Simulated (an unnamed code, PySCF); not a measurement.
# GeSi2H6: results and run times by method

GeSi2H6 (SMILES [SiH3][Si][GeH3]) has 9 atoms, and is taken here as neutral and with spin multiplicity 1.

Neighbour distances: Ge–Si 2.39 Å, Si–Si 2.32 Å, Ge–H 1.51 to 1.52 Å, Si–H 1.47 Å. Single points, run with the unnamed code. Each one ran with 2 threads of an Intel Xeon at 2.7 GHz.

| Method | Basis | Energy (hartree) | Wall time | Notes |
| --- | --- | --- | --- | --- |
| r²SCAN-D4 | def2-SVP (98 functions) | −2659.00298 | 1.6 s | no search from other starts |
| HF | STO-3G (42 functions) | −2626.40323 | 0.24 s |  |

No cost ratio is given, since the runs differ in settings.

Another geometry was used too. Neighbour distances: Ge–Si 2.43 Å, Si–Si 2.39 Å, Ge–H 1.54 to 1.55 Å, Si–H 1.50 Å. NMR calculation with field gradients, a triplet excitation and fields on a grid, computed with PySCF 2.14.0 (with in-house routines). Settings: pcSseg-2 (233 functions); density fitting; PBE0. Result: mean H shielding 26.00 ppm, HOMO–LUMO gap 3.01 eV.

The r²SCAN-D4/def2-SVP run was launched with `dft run input.yaml --threads 2 --pin off --max-ram 4350MiB --events-out events.jsonl --progress --plain --runs-dir runs`.

Times are wall-clock times, each measured once on a shared host, where other jobs can slow it. The unnamed code was a development build of December 2026, and later builds may differ in speed. Unless noted, its times include a search for a lower state from other starts. Results belong to these settings; their convergence is not shown here.
